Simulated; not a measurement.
# AlNH3F3: results and run times by method

AlNH3F3 has 8 atoms, and is taken here as neutral and with spin multiplicity 3, which need not be its ground state. A run at the PBE0-D4/def2-TZVP level (179 basis functions) took 22 s, on 4 threads of an Intel Xeon at 2.5 GHz.

Neighbour distances: Al–F 1.67 Å, Al–N 2.01 Å, N–H 1.02 Å. Single points, computed with an electronic-structure code. Settings: def2-TZVP (179 functions); unrestricted; no search from other starts. Each run used 4 threads of an Intel Xeon at 2.5 GHz.

| Method | Energy (hartree) | Wall time | Notes |
| --- | --- | --- | --- |
| PBE-D4 | −598.20238 | 9.5 s | started from an earlier run |
| r²SCAN-D4 | −598.49881 | 19 s | started from an earlier run |
| PBE0-D4 | −598.19293 | 22 s |  |

No ratio to PBE-D4 is drawn for r²SCAN-D4 or PBE0-D4, because of different settings or a start from an earlier run.

The PBE0-D4 run was launched with `dft run in.yaml --threads 4 --pin off --events-out ev --progress --plain --max-ram 3916MiB`.

Times are wall-clock times, each measured once on a host shared with other jobs, which makes it rough. The program was a development build of December 2026, and later builds may differ in speed. The results hold for the settings shown, and need not be converged.
